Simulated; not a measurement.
# What r²SCAN and CCSD(T) cost for GaSiH2ClF2

GaSiH2ClF2 (SMILES F[SiH2][Ga]([F])[Cl]) has 7 atoms, and is taken here as neutral and with spin multiplicity 1. A run at the CCSD(T)/def2-SVP level (106 basis functions) finished in 9.0 s, on 2 threads of an Intel Xeon Platinum 8259CL (Cascade Lake). Every run below took under a minute.

Neighbour distances include: Ga–Cl 2.14 Å, Ga–Si 2.39 Å, Ga–F 1.75 Å, Si–F 1.63 Å. Single points, computed with an electronic-structure code. Each run used 2 threads of an Intel Xeon Platinum 8259CL (Cascade Lake).
- PBE0 (def2-TZVPD, 241 functions; also forces): 13 s; energy −2875.00052 hartree, HOMO–LUMO gap 6.70 eV, dipole 2.64 D
- MP2 (def2-TZVPP, 222 functions; 21 frozen orbitals): 6.3 s; energy −2873.03592 hartree, correlation energy −1.02296 hartree
- CCSD(T) (def2-SVP, 106 functions; 21 frozen orbitals): 9.0 s; energy −2872.08305 hartree, correlation energy −0.84205 hartree

No ratio to PBE0/def2-TZVPD is drawn for MP2/def2-TZVPP or CCSD(T)/def2-SVP, since the runs differ in settings.

Another geometry was used too. Neighbour distances include: Ga–Cl 2.11 Å, Ga–Si 2.41 Å, Ga–F 1.80 Å, Si–F 1.61 Å. Single point, computed with an electronic-structure code. Settings: def2-SVP (106 functions); no search from other starts. r²SCAN-D4 took 1.9 s on 2 threads of an Intel Xeon Platinum 8259CL (Cascade Lake). Result: energy −2874.80135 hartree, HOMO–LUMO gap 5.10 eV.

The CCSD(T)/def2-SVP run was launched with `dft run input.yaml --threads 2 --pin off --max-ram 4350MiB --events-out events.jsonl --progress --plain --runs-dir runs`.

Each time is the wall time of a single run on a shared host, where other jobs can slow it. The times of the program are those of a development build of December 2026. Unless noted, its times include a search for a lower state from other starts. The results hold for the settings shown, and need not be converged.
